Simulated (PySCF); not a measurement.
What CAM-B3LYP and PBE0 cost for C6H5BrO3

C6H5BrO3 (SMILES COc1coc(C(=O)Br)c1) has 15 atoms, and is taken here as neutral and with spin multiplicity 1. An NMR calculation at the PBE0/pcSseg-1 level (219 basis functions) took 27 s in PySCF, on 1 thread of an AMD EPYC 9R14 (Zen 4). Every run below took under a minute.

Neighbour distances: C–Br 1.95 Å, C–O 1.19 to 1.40 Å, C–C 1.38 to 1.45 Å, C–H 1.09 to 1.10 Å. TDDFT calculation with polarisability, computed with PySCF 2.14.0 (with in-house routines). Settings: def2-SVPD (270 functions); density fitting; continuum solvent, acetone. CAM-B3LYP (6 singlets) took 51 s on 1 thread of an AMD EPYC 9R14 (Zen 4). Result: lowest singlet excitation 4.22 eV, HOMO–LUMO gap 6.82 eV.

The geometry is the same as above. NMR calculation, run with PySCF 2.14.0 (with in-house routines). Settings: pcSseg-1 (219 functions); density fitting; continuum solvent, dimethylsulfoxide. PBE0 took 27 s on 1 thread of an AMD EPYC 9R14 (Zen 4). Result: mean C shielding 53.1 ppm, mean H shielding 25.80 ppm, HOMO–LUMO gap 4.61 eV.

Times are wall-clock times, each measured once on a shared host, where other jobs can slow it. Results belong to these settings; their convergence is not shown here.
